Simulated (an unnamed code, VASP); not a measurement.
What HSE06 cost for B16As16

The system is a slab of composition B16As16. A run at the HSE06 level (32 atoms, 4×3×1 k mesh) needed 37 s in the unnamed code, on one NVIDIA GB300 GPU and 8 threads of an Arm Neoverse V2.

Cell: 32 atoms, edges of 3.371, 4.768 and 38.286 Å, angles of 90°. Single point with forces, populations and analysis of states, computed with the unnamed code. Settings: plane waves to 420 eV with PAW; a 4×3×1 k mesh; no spin polarisation. HSE06 took 37 s on one NVIDIA GB300 GPU and 8 threads of an Arm Neoverse V2. Result: gap 0.94 eV, largest force 0.104 eV/Å.

The cell is the same as above. Single point with forces and stress, run with VASP 6.6.1. Settings: plane waves to 420 eV with PAW (As, B); a 6×4×1 k mesh; no spin polarisation. PBEsol result: gap 0.21 eV, largest force 0.089 eV/Å.

The HSE06 run was launched with:
    dft run in.yaml --threads 8 --pin off --max-ram 118750MiB --runs-dir r --events-out ev --progress --plain --backend cuda --devices 0,

Times are wall-clock times, each measured once on a shared host, where other jobs can slow it. Other jobs may have used the GPU too. The unnamed code was a development build of December 2026, and later builds may differ in speed. Gaps lie between the cell's highest filled and lowest empty level on the k mesh. The results hold for the settings shown, and need not be converged.
